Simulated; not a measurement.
# TaPbSb2S2: results and run times by method

The system is a crystal of composition TaPbSb2S2. A run at the r²SCAN level (6 atoms, 12×12×4 k mesh) took 6.7 min, on 1 thread of an Intel Xeon at 2.5 GHz (Skylake/Cascade Lake). Every run below took under ten minutes.

Cell: 6 atoms, space group P-6m2, edges of 3.316, 3.316 and 14.449 Å, angles of 90°, 90° and 120°, 22.93 Å³ per atom. Single points with forces, stress, bands on a path, DOS, Bader charges, populations and fields on a grid, computed with an electronic-structure code. Settings: a 12×12×4 k mesh; no spin polarisation. Each run used 1 thread of an Intel Xeon at 2.5 GHz (Skylake/Cascade Lake).
- PBE-D3(BJ) (plane waves to 420 eV with PAW): 5.0 min; no gap, pressure 0.0 GPa, largest force 0.002 eV/Å
- r²SCAN (plane waves to 500 eV with PAW): 6.7 min; no gap, pressure 2.1 GPa, largest force 0.139 eV/Å

No cost ratio is given, since the runs differ in settings.

The r²SCAN run was launched with `dft run input.yaml --threads 1 --pin off --max-ram 2560MiB --backend cpu --events-out ev --progress --plain --runs-dir out`.

Each time is the wall time of a single run on a shared host, where other jobs can slow it. The program was a development build of December 2026, and later builds may differ in speed. The results hold for the settings shown, and need not be converged.
